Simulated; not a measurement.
# C2H9NOSi3 at 2 levels of theory: results, times and hardware

C2H9NOSi3 (SMILES N#CC[SiH2][SiH2]O[SiH3]) has 16 atoms, and is taken here as neutral and with spin multiplicity 1. A run at the r²SCAN-D4/def2-SVP level (155 basis functions) needed 2.6 s, on 4 threads of an Arm Neoverse V1. Every run below took under ten seconds.

Neighbour distances include: Si–Si 2.31 Å, Si–O 1.62 Å, Si–C 1.93 Å, C–N 1.15 Å. Single points, computed with an electronic-structure code. Each run used 4 threads of an Arm Neoverse V1.
- r²SCAN-D4 (def2-SVP, 155 functions; no search from other starts): 2.6 s; energy −1079.49215 hartree
- HF (STO-3G, 56 functions): 0.28 s; energy −1064.47982 hartree

No cost ratio is given, since the runs differ in settings.

The r²SCAN-D4/def2-SVP run was launched with `dft run input.yaml --threads 4 --pin off --max-ram 7830MiB --events-out events.jsonl --progress --plain --runs-dir runs`.

Each time is the wall time of a single run on a shared host, where other jobs can slow it. The times of the program are those of a development build of December 2026. Unless noted, its times include a search for a lower state from other starts. Results belong to these settings; their convergence is not shown here.
